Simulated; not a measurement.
# How long does PBE0 take for C45H29N9?

C45H29N9 (SMILES c1ccc(-c2ccc(-c3ccc(-c4ccc(-c5ccc(-c6ccc(-c7ccc(-c8ccc(-c9cccnc9)nc8)nc7)nc6)nc5)nc4)nc3)nc2)nc1) has 83 atoms, and is taken here as neutral and with spin multiplicity 1. A run at the PBE0-D4/def2-SVP level (901 basis functions) took 9.0 s, on one NVIDIA H100 GPU and 4 threads of an AMD EPYC 7R13 (Zen 3), building on an earlier run.

Neighbour distances: C–N 1.33 to 1.35 Å, C–C 1.39 to 1.48 Å, C–H 1.10 to 1.11 Å. Single points, computed with an electronic-structure code. Settings: def2-SVP (901 functions); no search from other starts; density fitting; started from an earlier run. Each one ran with one NVIDIA H100 GPU and 4 threads of an AMD EPYC 7R13 (Zen 3).

| Method | Energy (hartree) | HOMO–LUMO gap (eV) | Dipole (D) | Wall time | Notes |
| --- | --- | --- | --- | --- | --- |
| PBE-D4 | −2220.89473 | 2.12 | 11.43 | 9.0 s | also forces |
| r²SCAN-D4 | −2222.23711 | 2.29 | 11.26 | 12 s | also forces |
| PBE0-D4 | −2221.00522 | 3.52 | – | 9.0 s |  |

No ratio to PBE-D4 is drawn for r²SCAN-D4 or PBE0-D4, because of different settings or a start from an earlier run.

The PBE0-D4 run was launched with `dft run in.yaml --threads 4 --pin off --events-out ev --progress --plain --max-ram 46080MiB --backend cuda --devices 0, --max-vram 37GiB`.

Each time is the wall time of a single run on a shared host, where other jobs can slow it. Other jobs may have used the GPU too. The program was a development build of December 2026, and later builds may differ in speed. Results belong to these settings; their convergence is not shown here.
